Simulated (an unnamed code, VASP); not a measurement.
# The cost of calculations on TaAgO3

The system is a crystal of composition TaAgO3. A relaxation of cell and atoms at the r²SCAN+rVV10 level (10 atoms, 6×6×6 k mesh) finished in 44 min in VASP, with 1 MPI rank on an AMD EPYC (Zen 5).

Starting cell: 10 atoms, space group Pm-3m, edges of 5.569 Å, angles of 60°, 12.21 Å³ per atom. Relaxation of cell and atoms, computed with VASP 6.6.1. Settings: plane waves to 660 eV with PAW (Ag, O, Ta_pv); a 6×6×6 k mesh; no spin polarisation. r²SCAN+rVV10 took 44 min with 1 MPI rank on an AMD EPYC (Zen 5). Result: relaxed volume 12.26 Å³/atom, no gap.

The time of r²SCAN+rVV10 includes a first relaxation with PBE, which took 11 min.

Starting cell: 10 atoms, space group Fm-3m, edges of 5.613 Å, angles of 60°, 12.50 Å³ per atom. Relaxation of cell and atoms, run with the unnamed code. Settings: plane waves to 420 eV with PAW; a 6×6×6 k mesh; no spin polarisation; PBEsol. Result: relaxed volume 12.21 Å³/atom, no gap.

Each step of the r²SCAN+rVV10 run was launched with `mpirun -np 1 vasp_std > vasp.out`.

Times are wall-clock times, each measured once on a host shared with other jobs, which makes it rough. The unnamed code was a development build of December 2026. Results belong to these settings; their convergence is not shown here.
